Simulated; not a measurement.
# How long does r²SCAN take for WIn7?

The system is a crystal of composition WIn7. A run at the r²SCAN level (16 atoms, 10×10×1 k mesh) took 96 s, on 1 thread of an Intel Xeon Platinum 8488C (Sapphire Rapids).

Cell: 16 atoms, space group P4/nmm, edges of 3.290, 3.290 and 37.794 Å, angles of 90°, 25.57 Å³ per atom. Single points with forces and stress, run with an electronic-structure code. Settings: no spin polarisation. Each run used 1 thread of an Intel Xeon Platinum 8488C (Sapphire Rapids).
- PBE (plane waves to 420 eV with PAW; 6×6×1 mesh): 22 s; no gap, pressure −0.3 GPa, largest force 0.106 eV/Å
- r²SCAN (plane waves to 500 eV with PAW; 10×10×1 mesh): 96 s; no gap, pressure −2.0 GPa, largest force 0.177 eV/Å

No ratio is drawn from the two times, since the runs differ in settings.

The r²SCAN run was launched with `dft run input.yaml --threads 1 --pin off --max-ram 2560MiB --backend cpu --events-out ev --progress --plain --runs-dir out`.

Times are wall-clock times, each measured once on a shared host, where other jobs can slow it. The program was a development build of December 2026, and later builds may differ in speed. Results belong to these settings; their convergence is not shown here.
